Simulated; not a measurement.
# How long does r²SCAN take for PtAu2Sb2?

The system is a crystal of composition PtAu2Sb2. A relaxation of cell and atoms at the r²SCAN+rVV10 level (5 atoms, 8×8×8 k mesh) took 2.9 min, on 2 threads of an Arm Neoverse V2.

Starting cell: 5 atoms, space group R-3m, edges of 8.904 Å, angles of 24.3°, 21.00 Å³ per atom. Relaxation of cell and atoms, computed with an electronic-structure code. Settings: plane waves to 500 eV with PAW; an 8×8×8 k mesh; no spin polarisation. r²SCAN+rVV10 took 2.9 min on 2 threads of an Arm Neoverse V2. Result: relaxed volume 21.27 Å³/atom, no gap.

Starting cell: 10 atoms, space group P1, edges of 17.658, 8.874 and 8.816 Å, angles of 24.3°, 24.5° and 24.4°, 20.77 Å³ per atom. Relaxation of cell and atoms, run with an electronic-structure code. Settings: plane waves to 420 eV with PAW; a 4×6×6 k mesh; no spin polarisation. PBEsol took 13 min on 2 threads of an Arm Neoverse V2. Result: relaxed volume 21.00 Å³/atom, no gap.

The r²SCAN+rVV10 run was launched with `dft run input.yaml --threads 2 --pin off --max-ram 2211MiB --backend cpu --events-out ev --progress --plain --runs-dir out`.

Times are wall-clock times, each measured once on a host shared with other jobs, which makes it rough. The times of the program are those of a development build of December 2026. Results belong to these settings; their convergence is not shown here.
